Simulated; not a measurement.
# Timings for AlHO2: PBE, HSE06 and more

The system is a crystal of composition AlHO2. A run at the HSE06 level (8 atoms, 6×6×2 k mesh) needed 5.1 min, on 1 thread of an Arm Neoverse V2. Every run below took under ten minutes.

Cell: 8 atoms, space group P6_3mc, edges of 2.887, 2.887 and 8.989 Å, angles of 90°, 90° and 120°, 8.11 Å³ per atom. Single points with forces and stress, computed with an electronic-structure code. Settings: plane waves to 420 eV with PAW; no spin polarisation. Hardware for each run: 1 thread of an Arm Neoverse V2.

| Method | k mesh | Gap (eV) | Pressure (GPa) | Largest force (eV/Å) | Wall time | Notes |
| --- | --- | --- | --- | --- | --- | --- |
| PBE | 6×6×2 | 5.73 | 0.0 | 0.003 | 1.8 s |  |
| PBEsol | 12×12×4 | 5.60 | −4.0 | 0.294 | 1.9 min | also bands on a path, DOS, Bader charges, populations and fields on a grid |
| HSE06 | 6×6×2 | 7.49 | −6.9 | 0.488 | 5.1 min | also bands on a path, DOS, populations and fields on a grid |

No ratio to PBE is drawn for HSE06, since the runs differ in settings. From PBE to HSE06 the gap goes from 5.73 to 7.49 eV.

The HSE06 run was launched with `dft run input.yaml --threads 1 --pin off --max-ram 2560MiB --backend cpu --events-out ev --progress --plain --runs-dir out`.

Each time is the wall time of a single run on a host shared with other jobs, which makes it rough. The times of the program are those of a development build of December 2026. Gaps are read on the k mesh, which can miss the band edges. Results belong to these settings; their convergence is not shown here.
